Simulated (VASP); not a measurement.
# Timings for Cd3Zn2Se: PBE and r²SCAN

The system is a crystal of composition Cd3Zn2Se. A run at the r²SCAN level (6 atoms, 10×10×4 k mesh) needed 12 min in VASP, with 1 MPI rank on an Intel Xeon.

Cell: 6 atoms, space group P4/mmm, edges of 3.856, 3.856 and 8.555 Å, angles of 90°, 21.20 Å³ per atom. Single points with forces and stress, run with VASP 6.6.1. Settings: a 10×10×4 k mesh; no spin polarisation.

| Method | Basis | Gap (eV) | Pressure (GPa) | Largest force (eV/Å) | Wall time | Hardware | Notes |
| --- | --- | --- | --- | --- | --- | --- | --- |
| PBE | PAW (Cd, Se, Zn), 500 eV | none | 0.2 | 0.007 | 3.1 min | 1 MPI rank, AMD EPYC (Zen 5) |  |
| r²SCAN | PAW (Cd, Se, Zn), 550 eV | none | −1.7 | 0.083 | 12 min | 1 MPI rank, Intel Xeon | also fields on a grid |

No ratio is drawn from the two times, since the runs differ in hardware and settings. The time of r²SCAN includes a first step with PBE, which took 3.1 min.

Each step of the r²SCAN run was launched with `mpirun -np 1 vasp_std > vasp.out`.

Times are wall-clock times, each measured once on a host shared with other jobs, which makes it rough. Results belong to these settings; their convergence is not shown here.
